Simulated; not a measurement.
# The cost of calculations on CFSSe

CFSSe (SMILES FS[C-]=[Se]) has 4 atoms, and is taken here with a charge of −1 and with spin multiplicity 1. A run at the r²SCAN-D4/def2-SVPD level (111 basis functions) finished in 1.9 s, on 2 threads of an Arm Neoverse V1.

Neighbour distances: C–Se 1.74 Å, S–F 2.02 Å, C–S 1.55 Å. Single points, run with an electronic-structure code. Hardware for each run: 2 threads of an Arm Neoverse V1.
- r²SCAN-D4 (def2-SVPD, 111 functions; no search from other starts): 1.9 s; energy −2937.13032 hartree
- HF (STO-3G, 37 functions): 0.20 s; energy −2901.85403 hartree

No cost ratio is given, since the runs differ in settings.

The r²SCAN-D4/def2-SVPD run was launched with `dft run input.yaml --threads 2 --pin off --max-ram 4350MiB --events-out events.jsonl --progress --plain --runs-dir runs`.

Times are wall-clock times, each measured once on a shared host, where other jobs can slow it. The program was a development build of December 2026, and later builds may differ in speed. Unless noted, its times include a search for a lower state from other starts. The results hold for the settings shown, and need not be converged.
